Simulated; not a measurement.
# The cost of calculations on CH8BrNSi2

CH8BrNSi2 (SMILES C[SiH](Br)N[SiH3]) has 13 atoms, and is taken here as neutral and with spin multiplicity 1. A run at the CCSD(T)/def2-SVP level (136 basis functions) finished in 26 s, on 2 threads of an Arm Neoverse V2. Every run below took under a minute.

Neighbour distances include: Si–Br 2.26 Å, Si–N 1.73 to 1.75 Å, Si–C 1.86 Å, Si–H 1.49 to 1.50 Å. Single points, computed with an electronic-structure code. Each run used 2 threads of an Arm Neoverse V2.
- MP2 (def2-TZVPP, 306 functions; 21 frozen orbitals): 10 s; energy −3248.35801 hartree, correlation energy −0.91387 hartree
- CCSD(T) (def2-SVP, 136 functions; 21 frozen orbitals): 26 s; energy −3247.62550 hartree, correlation energy −0.82004 hartree

No ratio is drawn from the two times, since the runs differ in settings.

Another geometry was used too. Neighbour distances include: Si–Br 2.22 Å, Si–N 1.72 to 1.74 Å, Si–C 1.89 Å, Si–H 1.46 Å. Single point, run with an electronic-structure code. Settings: def2-SVP (136 functions); no search from other starts. r²SCAN-D4 took 2.4 s on 2 threads of an Arm Neoverse V2. Result: energy −3250.23148 hartree, HOMO–LUMO gap 6.49 eV.

The CCSD(T)/def2-SVP run was launched with `dft run input.yaml --threads 2 --pin off --max-ram 5220MiB --events-out events.jsonl --progress --plain --runs-dir runs`.

Each time is the wall time of a single run on a shared host, where other jobs can slow it. The program was a development build of December 2026, and later builds may differ in speed. Unless noted, its times include a search for a lower state from other starts. The results hold for the settings shown, and need not be converged.
